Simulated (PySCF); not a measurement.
# YH4S4: results and run times by method

YH4S4 has 9 atoms, and is taken here with a charge of −1 and with spin multiplicity 1. A run at the M06-L level (123 basis functions) took 20 s in PySCF, on 2 threads of an AMD EPYC 7R43 (Zen 3), building on an earlier run.

Neighbour distances: Y–S 2.62 Å, S–H 1.35 to 1.36 Å. Single points with forces, run with PySCF 2.14.0. Settings: Y def2-SVP with ECP28, S def2-SVP, H def2-SVP (123 functions); density fitting; started from an earlier run. Each one ran with 2 threads of an AMD EPYC 7R43 (Zen 3).

| Method | Energy (hartree) | HOMO–LUMO gap (eV) | Wall time |
| --- | --- | --- | --- |
| PBE | −1632.60801 | 4.28 | 13 s |
| M06-L | −1633.33063 | 5.03 | 20 s |

No ratio is drawn from the two times, because of a start from an earlier run.

The M06-L run was launched with `OMP_NUM_THREADS=2 python run.py`.

Times are wall-clock times, each measured once on a shared host, where other jobs can slow it. Results belong to these settings; their convergence is not shown here.
